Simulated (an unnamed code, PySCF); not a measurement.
# How long does CCSD(T) take for C3H3F3O?

C3H3F3O (SMILES C=C(F)OC(F)F) has 10 atoms, and is taken here as neutral and with spin multiplicity 1. A run at the CCSD(T)/def2-SVP level (113 basis functions) finished in 21 s in the unnamed code, on 2 threads of an Arm Neoverse V2.

Neighbour distances: C–F 1.32 to 1.35 Å, C–O 1.35 to 1.38 Å, C–C 1.33 Å, C–H 1.09 to 1.10 Å. Single points, computed with the unnamed code. Each run used 2 threads of an Arm Neoverse V2.
- MP2 (def2-TZVPP, 259 functions; 7 frozen orbitals): 6.3 s; energy −490.16309 hartree, correlation energy −1.45022 hartree
- CCSD(T) (def2-SVP, 113 functions; 7 frozen orbitals): 21 s; energy −489.29630 hartree, correlation energy −1.18252 hartree

No ratio is drawn from the two times, since the runs differ in settings.

Another geometry was used too. Neighbour distances: C–F 1.34 to 1.35 Å, C–O 1.36 Å, C–C 1.32 Å, C–H 1.07 to 1.10 Å. TDDFT calculation with polarisability and fields on a grid, run with PySCF 2.14.0 (with in-house routines). Settings: def2-SVPD (176 functions); density fitting; PBE0 (6 singlets and 2 triplets). Result: lowest singlet excitation 7.16 eV, HOMO–LUMO gap 7.94 eV.

Neighbour distances: C–F 1.34 to 1.35 Å, C–O 1.36 Å, C–C 1.32 Å, C–H 1.07 to 1.10 Å. Single point, run with the unnamed code. Settings: def2-SVP (113 functions); no search from other starts. r²SCAN-D4 took 1.9 s on 2 threads of an Arm Neoverse V2. Result: energy −490.24158 hartree.

The CCSD(T)/def2-SVP run was launched with `dft run input.yaml --threads 2 --pin off --max-ram 4350MiB --events-out events.jsonl --progress --plain --runs-dir runs`.

Times are wall-clock times, each measured once on a host shared with other jobs, which makes it rough. The times of the unnamed code are those of a development build of December 2026. Unless noted, its times include a search for a lower state from other starts. The results hold for the settings shown, and need not be converged.
